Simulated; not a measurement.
# AlBSiH4O: results and run times by method

AlBSiH4O (SMILES O[SiH]=[B][AlH2]) has 8 atoms, and is taken here as neutral and with spin multiplicity 1. A run at the CCSD(T)/def2-TZVPP level (202 basis functions) took 55 s, on 2 threads of an Arm Neoverse V2.

Neighbour distances include: Si–O 1.64 Å, B–Si 1.86 Å, Al–B 2.04 Å, Si–H 1.48 Å. Single points, run with an electronic-structure code. Settings: def2-TZVPP (202 functions). Each one ran with 2 threads of an Arm Neoverse V2.

| Method | Energy (hartree) | Correlation energy (hartree) | HOMO–LUMO gap (eV) | Wall time | Notes |
| --- | --- | --- | --- | --- | --- |
| PBE-D4 | −633.96686 | – | – | 2.7 s |  |
| r²SCAN-D4 | −634.26414 | – | – | 4.3 s |  |
| B3LYP-D4 | −634.43692 | – | – | 2.8 s |  |
| PBE0-D4 | −634.02039 | – | 2.56 | 3.2 s |  |
| ωB97M-V | −634.29286 | – | – | 11 s |  |
| CCSD(T) | −633.29001 | −0.58162 | – | 55 s | 12 frozen orbitals |

At the same numerical settings on the same kind of machine, r²SCAN-D4 took about 1.6 times as long as PBE-D4, ωB97M-V about 3.9 times and CCSD(T) about 20 times.

The CCSD(T) run was launched with `dft run in.yaml --threads 2 --pin off --events-out ev --progress --plain --max-ram 4352MiB`.

Each time is the wall time of a single run on a shared host, where other jobs can slow it. The times of the program are those of a development build of December 2026. Unless noted, its times include a search for a lower state from other starts. Results belong to these settings; their convergence is not shown here.
